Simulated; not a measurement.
# The cost of calculations on C9H12

C9H12 (SMILES Cc1cccc(C)c1C) has 21 atoms, and is taken here as neutral and with spin multiplicity 1. A run at the MP2/cc-pVTZ level (429 basis functions) took 27 s, on 4 threads of an Intel Xeon Platinum 8259CL (Cascade Lake). Every run below took under a minute.

Neighbour distances: C–C 1.39 to 1.51 Å, C–H 1.08 to 1.09 Å. Single points, run with an electronic-structure code. Hardware for each run: 4 threads of an Intel Xeon Platinum 8259CL (Cascade Lake).

| Method | Basis | Energy (hartree) | Dipole (D) | Wall time | Notes |
| --- | --- | --- | --- | --- | --- |
| PBE-D4 | def2-TZVPP | −349.86384 | 0.77 | 14 s | also forces |
| r²SCAN-D4 | def2-TZVPP | −350.11540 | 0.79 | 20 s | also forces |
| B3LYP-D4 | def2-TZVPP | −350.36690 | 0.73 | 24 s | also forces |
| PBE0-D4 | def2-TZVPP | −349.91067 | 0.75 | 23 s | also forces |
| ωB97M-V | def2-TZVPP | −350.15372 | 0.72 | 42 s | also forces |
| B2PLYP | def2-TZVPP | −349.99697 | – | 32 s |  |
| MP2 | cc-pVTZ (429 functions) | −349.40825 | – | 27 s |  |

On like hardware and at like settings, r²SCAN-D4/def2-TZVPP took about 1.5 times as long as PBE-D4/def2-TZVPP, and ωB97M-V/def2-TZVPP about 3.0 times. No ratio to PBE-D4/def2-TZVPP is drawn for B2PLYP/def2-TZVPP or MP2/cc-pVTZ, since the runs differ in settings.

The MP2/cc-pVTZ run was launched with `dft run input.yaml --threads 4 --pin off --max-ram 11264MiB --backend cpu --events-out ev --progress --plain --runs-dir out`.

Times are wall-clock times, each measured once on a shared host, where other jobs can slow it. The times of the program are those of a development build of December 2026. Unless noted, its times include a search for a lower state from other starts. The results hold for the settings shown, and need not be converged.
